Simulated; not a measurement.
# The cost of calculations on La2O3

La2O3 has 5 atoms, and is taken here with a charge of +1 and with spin multiplicity 2. A run at the PBE0-D4/def2-TZVP level (173 basis functions) took 8.0 s, on 4 threads of an Arm Neoverse V2. Every run below took under a minute.

Neighbour distances: La–La 3.04 Å, La–O 2.21 Å. Single points, computed with an electronic-structure code. Settings: def2-TZVP (173 functions); unrestricted; no search from other starts; core potential. Each one ran with 4 threads of an Arm Neoverse V2.
- PBE-D4 (started from an earlier run): 4.4 s; energy −288.75121 hartree
- r²SCAN-D4 (started from an earlier run): 12 s; energy −288.85540 hartree
- PBE0-D4: 8.0 s; energy −288.66925 hartree

No ratio to PBE-D4 is drawn for r²SCAN-D4 or PBE0-D4, because of different settings or a start from an earlier run.

The PBE0-D4 run was launched with `dft run in.yaml --threads 4 --pin off --events-out ev --progress --plain --max-ram 4787MiB`.

Times are wall-clock times, each measured once on a host shared with other jobs, which makes it rough. The times of the program are those of a development build of December 2026. The results hold for the settings shown, and need not be converged.
